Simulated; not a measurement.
# What B3LYP and PBE0-DH cost for CH6BClGe

CH6BClGe has 10 atoms, and is taken here with a charge of −1 and with spin multiplicity 2. A run at the PBE0-DH/def2-mTZVP level (114 basis functions) took 4.9 s, on 4 threads of an Intel Xeon 6975P-C (Granite Rapids). Every run below took under ten seconds.

Neighbour distances include: B–Ge 2.06 Å, C–Cl 1.83 Å, B–Cl 2.16 Å, B–C 1.56 Å. Single points with forces, computed with an electronic-structure code. Settings: unrestricted. Each run used 4 threads of an Intel Xeon 6975P-C (Granite Rapids).

| Method | Basis | Energy (hartree) | Wall time | Notes |
| --- | --- | --- | --- | --- |
| B3LYP | def2-mTZVPP (131 functions) | −2603.80245 | 3.5 s | density fitting |
| PBE0-DH | def2-mTZVP (114 functions) | −2603.08781 | 4.9 s | 16 frozen orbitals |

No cost ratio is given, since the runs differ in settings.

The PBE0-DH/def2-mTZVP run was launched with `dft run in.yaml --threads 4 --pin off --events-out ev --progress --plain --max-ram 10444MiB`.

Times are wall-clock times, each measured once on a host shared with other jobs, which makes it rough. The program was a development build of December 2026, and later builds may differ in speed. Unless noted, its times include a search for a lower state from other starts. The results hold for the settings shown, and need not be converged.
